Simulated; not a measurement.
# The cost of calculations on CH7BSi

CH7BSi has 10 atoms, and is taken here with a charge of +1 and with spin multiplicity 2. A run at the MP2/def2-QZVPP level (394 basis functions) finished in 48 s, on 2 threads of an Arm Neoverse V2. Every run below took under a minute.

Neighbour distances include: Si–C 1.88 Å, B–Si 2.01 Å, Si–H 1.50 Å, C–H 1.09 Å. Single points, run with an electronic-structure code. Settings: unrestricted. Each run used 2 threads of an Arm Neoverse V2.

| Method | Basis | Energy (hartree) | Correlation energy (hartree) | Wall time | Notes |
| --- | --- | --- | --- | --- | --- |
| PBE-D4 | def2-TZVPP (202 functions) | −356.01871 | – | 7.0 s |  |
| r²SCAN-D4 | def2-TZVPP (202 functions) | −356.20300 | – | 16 s |  |
| B3LYP-D4 | def2-TZVPP (202 functions) | −356.31722 | – | 9.0 s |  |
| PBE0-D4 | def2-TZVPP (202 functions) | −356.06204 | – | 8.5 s |  |
| ωB97M-V | def2-TZVPP (202 functions) | −356.18878 | – | 41 s |  |
| B2PLYP | def2-TZVPP (202 functions) | −356.07708 | – | 15 s | 7 frozen orbitals |
| MP2 | def2-TZVPP (202 functions) | −355.58674 | −0.37839 | 7.0 s | 7 frozen orbitals |
| MP2 | def2-QZVPP (394 functions) | −355.62378 | −0.40264 | 48 s | 7 frozen orbitals |

No ratio to PBE-D4/def2-TZVPP is drawn for the higher levels, because of different settings or searches for a lower state.

The MP2/def2-QZVPP run was launched with `dft run in.yaml --threads 2 --pin off --events-out ev --progress --plain --max-ram 4352MiB`.

Each time is the wall time of a single run on a shared host, where other jobs can slow it. The times of the program are those of a development build of December 2026. Unless noted, its times include a search for a lower state from other starts. The results hold for the settings shown, and need not be converged.
